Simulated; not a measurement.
# Li5H5 at 6 levels of theory: results, times and hardware

Li5H5 has 10 atoms, and is taken here as neutral and with spin multiplicity 1. A run at the CCSD(T)/def2-TZVPP level (165 basis functions) needed 12 s, on 4 threads of an Arm Neoverse V2, building on an earlier run. Every run below took under a minute.

Neighbour distances: Li–Li 2.44 to 2.95 Å, Li–H 1.70 to 1.95 Å. Single points, computed with an electronic-structure code. Settings: no search from other starts; started from an earlier run. Each one ran with 4 threads of an Arm Neoverse V2.

| Method | Basis | Energy (hartree) | Correlation energy (hartree) | HOMO–LUMO gap (eV) | Dipole (D) | Wall time | Notes |
| --- | --- | --- | --- | --- | --- | --- | --- |
| LDA | def2-TZVP (100 functions) | −39.86694 | – | 3.10 | – | 0.40 s |  |
| PBE-D4 | def2-TZVP (100 functions) | −40.49640 | – | 3.13 | 5.69 | 0.65 s | also forces |
| r²SCAN-D4 | def2-TZVP (100 functions) | −40.59677 | – | 3.95 | – | 1.0 s |  |
| BHLYP-D4 | def2-TZVP (100 functions) | −40.63117 | – | 6.37 | – | 0.60 s |  |
| PBE0-D4 | def2-TZVP (100 functions) | −40.52593 | – | 4.84 | – | 0.65 s |  |
| CCSD(T) | def2-TZVPP (165 functions) | −40.54930 | −0.36731 | – | – | 12 s | no frozen orbitals |

No ratio to PBE-D4/def2-TZVP is drawn for the higher levels, since the runs differ in settings.

The CCSD(T)/def2-TZVPP run was launched with `dft run in.yaml --threads 4 --pin off --events-out ev --progress --plain --max-ram 3916MiB`.

Each time is the wall time of a single run on a shared host, where other jobs can slow it. The program was a development build of December 2026, and later builds may differ in speed. The results hold for the settings shown, and need not be converged.
